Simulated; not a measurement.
# How long does CCSD(T) take for CH5GaS2?

CH5GaS2 has 9 atoms, and is taken here as neutral and with spin multiplicity 1. A run at the CCSD(T)/def2-TZVPP level (233 basis functions) took 2.5 min, on 4 threads of an Intel Xeon at 2.5 GHz.

Neighbour distances: Ga–S 2.21 Å, Ga–C 1.95 Å, S–H 1.34 Å, C–H 1.09 Å. The geometry need not be a minimum. Single points, computed with an electronic-structure code. Each run used 4 threads of an Intel Xeon at 2.5 GHz.

| Method | Basis | Energy (hartree) | Correlation energy (hartree) | HOMO–LUMO gap (eV) | Wall time | Notes |
| --- | --- | --- | --- | --- | --- | --- |
| LDA | def2-TZVPP (233 functions) | −2756.31634 | – | – | 2.6 s |  |
| PBE-D4 | def2-TZVPP (233 functions) | −2761.79526 | – | – | 3.6 s |  |
| B97M-V | def2-TZVPP (233 functions) | −2761.91190 | – | – | 13 s |  |
| r²SCAN-D4 | def2-TZVPP (233 functions) | −2762.39590 | – | – | 7.0 s |  |
| HF | STO-3G (46 functions) | −2727.62541 | – | – | 0.61 s |  |
| B3LYP-D4 | def2-TZVPP (233 functions) | −2762.58502 | – | – | 6.0 s |  |
| PBE0-D4 | def2-TZVPP (233 functions) | −2761.90874 | – | 6.68 | 7.0 s |  |
| ωB97M-V | def2-TZVPP (233 functions) | −2762.30464 | – | – | 15 s |  |
| B2PLYP | def2-TZVPP (233 functions) | −2761.82316 | – | – | 12 s | 20 frozen orbitals |
| MP2 | def2-QZVPP (436 functions) | −2760.33725 | −1.05131 | – | 41 s | 20 frozen orbitals |
| RPA@PBE | def2-TZVPP (233 functions) | −2760.41571 | −1.25904 | – | 7.5 s | 20 frozen orbitals |
| CCSD(T) | def2-TZVPP (233 functions) | −2760.06172 | −0.83986 | – | 2.5 min | 20 frozen orbitals |

On like hardware and at like settings, B2PLYP/def2-TZVPP took about 3.2 times as long as PBE-D4/def2-TZVPP, RPA@PBE/def2-TZVPP about 2.1 times and CCSD(T)/def2-TZVPP about 42 times. No ratio to PBE-D4/def2-TZVPP is drawn for MP2/def2-QZVPP, since the runs differ in settings.

The CCSD(T)/def2-TZVPP run was launched with `dft run in.yaml --threads 4 --pin off --events-out ev --progress --plain --max-ram 9574MiB`.

Times are wall-clock times, each measured once on a shared host, where other jobs can slow it. The times of the program are those of a development build of December 2026. Unless noted, its times include a search for a lower state from other starts. Results belong to these settings; their convergence is not shown here.
